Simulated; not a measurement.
# Timings for MoSF4: PBE, CCSD(T) and more

MoSF4 has 6 atoms, and is taken here as neutral and with spin multiplicity 3, which need not be its ground state. A run at the CCSD(T)/def2-SVP level (105 basis functions) needed 2.0 min, on 2 threads of an Arm Neoverse V1.

Neighbour distances: Mo–S 2.09 Å, Mo–F 1.84 Å. Single points, computed with an electronic-structure code. Settings: def2-TZVP (201 functions); unrestricted; no search from other starts; core potential. Each one ran with 2 threads of an AMD EPYC 7R13 (Zen 3).

| Method | Energy (hartree) | Wall time | Notes |
| --- | --- | --- | --- |
| PBE-D4 | −865.58989 | 33 s | started from an earlier run |
| r²SCAN-D4 | −865.94587 | 31 s | started from an earlier run |
| PBE0-D4 | −865.54330 | 29 s |  |

No ratio to PBE-D4 is drawn for r²SCAN-D4 or PBE0-D4, because of different settings or a start from an earlier run.

Another geometry was used too. Neighbour distances: Mo–S 2.26 Å, Mo–F 1.81 to 1.87 Å. Single points, computed with an electronic-structure code. Settings: unrestricted; core potential. Each run used 2 threads of an Arm Neoverse V1.

| Method | Basis | Energy (hartree) | Correlation energy (hartree) | Wall time | Notes |
| --- | --- | --- | --- | --- | --- |
| MP2 | def2-TZVPP (222 functions) | −864.80989 | −1.67614 | 73 s | 9 frozen orbitals |
| CCSD(T) | def2-SVP (105 functions) | −863.70364 | −1.25711 | 2.0 min | 9 frozen orbitals |

No ratio is drawn from the two times, since the runs differ in settings.

The CCSD(T)/def2-SVP run was launched with `dft run input.yaml --threads 2 --pin off --max-ram 5220MiB --events-out events.jsonl --progress --plain --runs-dir runs`.

Each time is the wall time of a single run on a host shared with other jobs, which makes it rough. The times of the program are those of a development build of December 2026. Unless noted, its times include a search for a lower state from other starts. Results belong to these settings; their convergence is not shown here.
